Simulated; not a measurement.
# C2H9ClOSi3 at 3 levels of theory: results, times and hardware

C2H9ClOSi3 (SMILES C=C[SiH]([SiH3])O[SiH2]Cl) has 16 atoms, and is taken here as neutral and with spin multiplicity 1. A run at the CCSD(T)/def2-SVP level (159 basis functions) needed 38 s, on 4 threads of an Arm Neoverse V1. Every run below took under a minute.

Neighbour distances include: Si–Cl 2.08 Å, Si–Si 2.36 Å, Si–O 1.64 to 1.68 Å, Si–C 1.86 Å. Single points, computed with an electronic-structure code. Each run used 4 threads of an Arm Neoverse V1.

| Method | Basis | Energy (hartree) | Correlation energy (hartree) | Wall time | Notes |
| --- | --- | --- | --- | --- | --- |
| MP2 | def2-TZVPP (387 functions) | −1483.49096 | −1.11122 | 16 s | 23 frozen orbitals |
| CCSD(T) | def2-SVP (159 functions) | −1482.70732 | −0.98508 | 38 s | 23 frozen orbitals |

No cost ratio is given, since the runs differ in settings.

Another geometry was used too. Neighbour distances include: Si–Cl 2.01 Å, Si–Si 2.31 Å, Si–O 1.60 to 1.64 Å, Si–C 1.89 Å. Single point, computed with an electronic-structure code. Settings: def2-SVP (159 functions); no search from other starts. r²SCAN-D4 took 2.9 s on 4 threads of an Arm Neoverse V1. Result: energy −1484.89701 hartree.

The CCSD(T)/def2-SVP run was launched with `dft run input.yaml --threads 4 --pin off --max-ram 7830MiB --events-out events.jsonl --progress --plain --runs-dir runs`.

Times are wall-clock times, each measured once on a host shared with other jobs, which makes it rough. The program was a development build of December 2026, and later builds may differ in speed. Unless noted, its times include a search for a lower state from other starts. Results belong to these settings; their convergence is not shown here.
